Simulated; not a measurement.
# What r²SCAN and CCSD(T) cost for C3H10B2FN

C3H10B2FN (SMILES CCC(BN)BF) has 17 atoms, and is taken here as neutral and with spin multiplicity 1. A run at the CCSD(T)/def2-SVP level (148 basis functions) needed 40 s, on 4 threads of an Arm Neoverse V1.

Neighbour distances include: B–F 1.35 Å, C–C 1.53 to 1.54 Å, B–N 1.40 Å, B–C 1.55 to 1.61 Å. Single points, computed with an electronic-structure code. Hardware for each run: 4 threads of an Arm Neoverse V1.
- MP2 (def2-TZVPP, 357 functions; 7 frozen orbitals): 9.9 s; energy −324.10707 hartree, correlation energy −1.18805 hartree
- CCSD(T) (def2-SVP, 148 functions; 7 frozen orbitals): 40 s; energy −323.60544 hartree, correlation energy −1.05463 hartree

No cost ratio is given, since the runs differ in settings.

Another geometry was used too. Neighbour distances include: B–F 1.33 Å, C–C 1.52 to 1.54 Å, B–N 1.38 Å, B–C 1.57 to 1.61 Å. Single point, run with an electronic-structure code. Settings: def2-SVP (148 functions); no search from other starts. r²SCAN-D4 took 2.1 s on 4 threads of an Arm Neoverse V1. Result: energy −324.30974 hartree.

The CCSD(T)/def2-SVP run was launched with `dft run input.yaml --threads 4 --pin off --max-ram 7830MiB --events-out events.jsonl --progress --plain --runs-dir runs`.

Times are wall-clock times, each measured once on a shared host, where other jobs can slow it. The times of the program are those of a development build of December 2026. Unless noted, its times include a search for a lower state from other starts. The results hold for the settings shown, and need not be converged.
